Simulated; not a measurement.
# What PBEsol and HSE06 cost for In3Al5N8

The system is a periodic cell of composition In3Al5N8. A run at the HSE06 level (192 atoms, 1×1×1 k mesh) finished in 2.0 min, on one NVIDIA GB200 GPU and 8 threads of an Arm Neoverse V2.

Cell: 192 atoms, space group P1, edges of 13.061, 16.957 and 10.528 Å, angles of 90°, 12.14 Å³ per atom. Single point with forces, populations and analysis of states, computed with an electronic-structure code. Settings: plane waves to 420 eV with PAW; a 1×1×1 k mesh; no spin polarisation. HSE06 took 2.0 min on one NVIDIA GB200 GPU and 8 threads of an Arm Neoverse V2. Result: gap 2.98 eV, largest force 0.194 eV/Å.

Starting cell: 192 atoms, space group P1, edges of 13.098, 17.015 and 10.522 Å, angles of 90°, 12.21 Å³ per atom. Relaxation of the atoms and part of the cell, run with an electronic-structure code. Further output: populations. Settings: plane waves to 420 eV with PAW; a 1×1×1 shifted k mesh; no spin polarisation. PBEsol took 8.9 s on one NVIDIA GB200 GPU and 8 threads of an Arm Neoverse V2. Result: relaxed volume 12.14 Å³/atom, gap 3.03 eV.

The HSE06 run was launched with `dft run in.yaml --threads 8 --pin off --max-ram 118750MiB --runs-dir r --events-out ev --progress --plain --backend cuda --devices 0, --max-vram 170GiB`.

Times are wall-clock times, each measured once on a host shared with other jobs, which makes it rough. Other jobs may have used the GPU too. The program was a development build of December 2026, and later builds may differ in speed. Gaps are read on the k mesh, which can miss the band edges. Results belong to these settings; their convergence is not shown here.
